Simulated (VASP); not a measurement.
# Timings for SnBr: PBE and r²SCAN

The system is a crystal of composition SnBr. A run at the r²SCAN level (4 atoms, 6×14×14 k mesh) finished in 36 min in VASP, with 1 MPI rank on an AMD EPYC (Zen 5).

Cell: 4 atoms, space group Ama2, edges of 9.888, 3.829 and 3.829 Å, angles of 54.7°, 90° and 90°, 29.56 Å³ per atom. Single points with forces and stress, computed with VASP 6.6.1. Settings: a 6×14×14 k mesh; no spin polarisation.

| Method | Basis | Gap (eV) | Pressure (GPa) | Largest force (eV/Å) | Wall time | Hardware | Notes |
| --- | --- | --- | --- | --- | --- | --- | --- |
| PBE | PAW (Br, Sn_d), 500 eV | none | 0.0 | 0.002 | 7.8 min | 1 MPI rank, Intel Xeon Platinum 8488C (Sapphire Rapids) | also fields on a grid |
| r²SCAN | PAW (Br, Sn_d), 550 eV | none | −0.7 | 0.096 | 36 min | 1 MPI rank, AMD EPYC (Zen 5) |  |

No cost ratio is given, since the runs differ in hardware and settings. The time of r²SCAN includes a first step with PBE, which took 8.4 min. A busy host probably lengthened the run of PBE.

Each step of the r²SCAN run was launched with `mpirun -np 1 vasp_std > vasp.out`.

Times are wall-clock times, each measured once on a shared host, where other jobs can slow it. Results belong to these settings; their convergence is not shown here.
